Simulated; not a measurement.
# What PBE and r²SCAN cost for CdZn2SeS2

The system is a crystal of composition CdZn2SeS2. A run at the r²SCAN level (6 atoms, 8×8×8 k mesh) needed 3.1 min, on 1 thread of an Intel Xeon at 2.5 GHz (Skylake/Cascade Lake). Every run below took under ten minutes.

Cell: 6 atoms, space group Imm2, edges of 6.995 Å, angles of 146.9°, 59.7° and 131.9°, 23.01 Å³ per atom. Single points with forces and stress, computed with an electronic-structure code. Settings: an 8×8×8 k mesh; no spin polarisation. Each run used 1 thread of an Intel Xeon at 2.5 GHz (Skylake/Cascade Lake).

| Method | Basis | Gap (eV) | Pressure (GPa) | Largest force (eV/Å) | Wall time | Notes |
| --- | --- | --- | --- | --- | --- | --- |
| PBE | PAW, 420 eV | 1.11 | 0.0 | 0.005 | 9.4 min | also bands on a path, DOS, Bader charges and populations |
| r²SCAN | PAW, 500 eV | 1.61 | −1.9 | 0.034 | 3.1 min |  |

No cost ratio is given, since the runs differ in settings.

The r²SCAN run was launched with `dft run input.yaml --threads 1 --pin off --max-ram 2560MiB --backend cpu --events-out ev --progress --plain --runs-dir out`.

Each time is the wall time of a single run on a shared host, where other jobs can slow it. The times of the program are those of a development build of December 2026. Gaps are read on the k mesh, which can miss the band edges. Results belong to these settings; their convergence is not shown here.
